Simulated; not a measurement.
GeAsH at 13 levels of theory: results, times and hardware

GeAsH has 3 atoms, and is taken here as neutral and with spin multiplicity 5, which need not be its ground state. A run at the CCSDT(Q)/cc-pVDZ level (59 basis functions) needed 25 s, on 1 thread of an Arm Neoverse N1.

Neighbour distances: Ge–As 2.46 Å, As–H 1.53 Å. Single points, computed with an electronic-structure code. Each run used 1 thread of an Arm Neoverse N1.

Method    Basis                   Energy (hartree)  Correlation energy (hartree)  Wall time  Notes
PBE       cc-pVDZ (59 functions)  −4312.63865       –                             3.8 s      unrestricted
B97M-V    cc-pVDZ (59 functions)  −4312.47344       –                             15 s       unrestricted
r²SCAN    cc-pVDZ (59 functions)  −4313.27005       –                             10 s       unrestricted
HF        cc-pVDZ (59 functions)  −4310.01564       –                             2.8 s      unrestricted
B3LYP     cc-pVDZ (59 functions)  −4313.37595       –                             5.5 s      unrestricted
PBE0      cc-pVDZ (59 functions)  −4312.75995       –                             5.5 s      unrestricted
ωB97M-V   cc-pVDZ (59 functions)  −4313.04928       –                             25 s       unrestricted
B2PLYP    cc-pVDZ (59 functions)  −4312.45122       –                             6.0 s      28 frozen orbitals; unrestricted
MP2       cc-pVDZ (59 functions)  −4310.17802       −0.16239                      2.9 s      18 frozen orbitals; unrestricted
RPA@PBE   cc-pVDZ (59 functions)  −4310.24944       −0.26409                      4.4 s      28 frozen orbitals; unrestricted
CCSD(T)   cc-pVDZ (59 functions)  −4310.18042       −0.16478                      9.5 s      28 frozen orbitals; unrestricted
CCSDT     STO-3G (37 functions)   −4261.53862       −0.04369                      1.8 s      28 frozen orbitals; restricted open-shell
CCSDT(Q)  cc-pVDZ (59 functions)  −4310.18166       −0.16602                      25 s       28 frozen orbitals; unrestricted

No ratio to PBE/cc-pVDZ is drawn for the higher levels, because of different settings or searches for a lower state. CCSDT(Q)/cc-pVDZ lies 1.24 millihartree below CCSD(T)/cc-pVDZ.

The CCSDT(Q)/cc-pVDZ run was launched with:
    dft run in.yaml --threads 1 --pin off --events-out ev --progress --plain --max-ram 2393MiB

Each time is the wall time of a single run on a shared host, where other jobs can slow it. The program was a development build of December 2026, and later builds may differ in speed. Unless noted, its times include a search for a lower state from other starts. Results belong to these settings; their convergence is not shown here.
